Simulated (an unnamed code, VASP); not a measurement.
# CrSeS at 6 levels of theory: results, times and hardware

The system is a slab of composition CrSeS. A run at the HSE06 level (3 atoms, 6×6×1 k mesh) needed 69 s in the unnamed code, on 4 threads of an Arm Neoverse V2.

Cell: 3 atoms, edges of 3.125, 3.125 and 30.258 Å, angles of 90°, 90° and 120°. Single points with forces and stress, run with the unnamed code. Settings: no spin polarisation. Each one ran with 4 threads of an Arm Neoverse V2.

| Method | Basis | k mesh | Gap (eV) | Largest force (eV/Å) | Wall time | Notes |
| --- | --- | --- | --- | --- | --- | --- |
| PBE | PAW, 420 eV | 12×12×1 | 0.78 | 0.318 | 4.5 s | also bands on a path |
| r²SCAN | PAW, 500 eV | 6×6×1 | 0.82 | 0.006 | 3.7 s |  |
| HSE06 | PAW, 420 eV | 6×6×1 | 1.22 | 0.384 | 69 s | also bands on a path |
| PBE0 | PAW, 420 eV | 6×6×1 | 1.89 | 0.400 | 66 s | also bands on a path |

No ratio to PBE is drawn for r²SCAN, HSE06 or PBE0, since the runs differ in settings.

The cell is the same as above. Single points with forces and stress, computed with VASP 6.6.1. Settings: no spin polarisation. Hardware for each run: 1 MPI rank on an Intel Xeon.

| Method | Basis | k mesh | Gap (eV) | Largest force (eV/Å) | Notes |
| --- | --- | --- | --- | --- | --- |
| PBE | PAW (Cr_pv, S, Se), 400 eV | 12×12×1 | 0.78 | 0.334 |  |
| r²SCAN | PAW (Cr_pv, S, Se), 440 eV | 12×12×1 | 0.82 | 0.027 | also fields on a grid |
| r²SCAN0 | PAW (Cr_pv, S, Se), 440 eV | 6×6×1 | 1.85 | 0.617 |  |

The starting cell is the same as above. Relaxation of the atoms and part of the cell, run with the unnamed code. Further output: fields on a grid. Settings: plane waves to 420 eV with PAW; a 6×6×1 k mesh; no spin polarisation. HSE06 took 3.8 min on 4 threads of an Arm Neoverse V2. Result: gap 1.34 eV.

Another structure of this composition, at the start: 3 atoms, edges of 3.141, 3.141 and 29.810 Å, angles of 90°, 90° and 120°. Relaxations of the atoms and part of the cell, computed with the unnamed code. Settings: a 12×12×1 k mesh; no spin polarisation. Each run used 4 threads of an Intel Xeon Platinum 8259CL (Cascade Lake).

| Method | Basis | Gap (eV) | Wall time | Notes |
| --- | --- | --- | --- | --- |
| LDA | PAW, 420 eV | none | 15 s |  |
| r²SCAN | PAW, 500 eV | none | 27 s | also fields on a grid |

No cost ratio is given, since the runs differ in settings.

The HSE06 (single point) run was launched with `dft run input.yaml --threads 4 --pin off --max-ram 5529MiB --backend cpu --events-out ev --progress --plain --runs-dir out`.

Each time is the wall time of a single run on a host shared with other jobs, which makes it rough. The times of the unnamed code are those of a development build of December 2026. Gaps lie between the cell's highest filled and lowest empty level on the k mesh. Results belong to these settings; their convergence is not shown here.
